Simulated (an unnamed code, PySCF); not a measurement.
C4H4F3P: results and run times by method

C4H4F3P (SMILES FC(F)=C(F)P1CC1) has 12 atoms, and is taken here as neutral and with spin multiplicity 1. An NMR calculation at the PBE0/pcSseg-1 level (163 basis functions) finished in PySCF, on 1 thread of an Arm Neoverse V1.

Neighbour distances: C–P 1.84 to 1.85 Å, C–F 1.33 to 1.35 Å, C–C 1.33 to 1.50 Å, C–H 1.08 Å. Single points, run with the unnamed code. Each one ran with 4 threads of an Arm Neoverse V1.

Method     Basis                     Energy (hartree)  Wall time  Notes
r²SCAN-D4  def2-SVP (136 functions)  −794.94453        2.0 s      no search from other starts
HF         STO-3G (48 functions)     −782.91271        0.18 s

No ratio is drawn from the two times, since the runs differ in settings.

Another geometry was used too. Neighbour distances: C–P 1.84 to 1.85 Å, C–F 1.32 to 1.35 Å, C–C 1.33 to 1.50 Å, C–H 1.08 Å. NMR calculation with field gradients and fields on a grid, computed with PySCF 2.14.0 (with in-house routines). Settings: pcSseg-1 (163 functions); density fitting; PBE0. Result: mean C shielding 106.1 ppm, mean H shielding 30.44 ppm, HOMO–LUMO gap 6.89 eV.

The r²SCAN-D4/def2-SVP run was launched with:
    dft run input.yaml --threads 4 --pin off --max-ram 7830MiB --events-out events.jsonl --progress --plain --runs-dir runs

Times are wall-clock times, each measured once on a shared host, where other jobs can slow it. The times of the unnamed code are those of a development build of December 2026. Unless noted, its times include a search for a lower state from other starts. Results belong to these settings; their convergence is not shown here.
